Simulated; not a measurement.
# How long does HSE06 take for Al32As31?

The system is a supercell of composition Al32As31 with a charge of −1 per cell. A run at the HSE06 level (63 atoms, 1×1×1 shifted k mesh) needed 54 s, on one NVIDIA H100 GPU and 4 threads of an AMD EPYC 7R13 (Zen 3).

Cell: 63 atoms, edges of 11.348 Å, angles of 90°, 23.20 Å³ per atom. Single point with forces, populations, fields on a grid and analysis of states, computed with an electronic-structure code. Settings: plane waves to 420 eV with PAW; a 1×1×1 shifted k mesh; no spin polarisation; symmetry off. HSE06 took 54 s on one NVIDIA H100 GPU and 4 threads of an AMD EPYC 7R13 (Zen 3). Result: gap 1.58 eV, largest force 0.185 eV/Å.

Starting cell: 63 atoms, edges of 11.348 Å, angles of 90°, 23.20 Å³ per atom. Its atoms' positions may differ from those above. Relaxation of the atoms, computed with an electronic-structure code. Further output: populations. Settings: plane waves to 420 eV with PAW; a 1×1×1 shifted k mesh; no spin polarisation; symmetry off. PBEsol took 53 s on one NVIDIA H100 GPU and 4 threads of an AMD EPYC 7R13 (Zen 3). Result: gap 1.05 eV.

The HSE06 run was launched with `dft run in.yaml --threads 4 --pin off --max-ram 61750MiB --runs-dir r --events-out ev --progress --plain --backend cuda --devices 0, --max-vram 37GiB`.

Each time is the wall time of a single run on a shared host, where other jobs can slow it. Other jobs may have used the GPU too. The times of the program are those of a development build of December 2026. Gaps lie between the cell's highest filled and lowest empty level on the k mesh. Results belong to these settings; their convergence is not shown here.
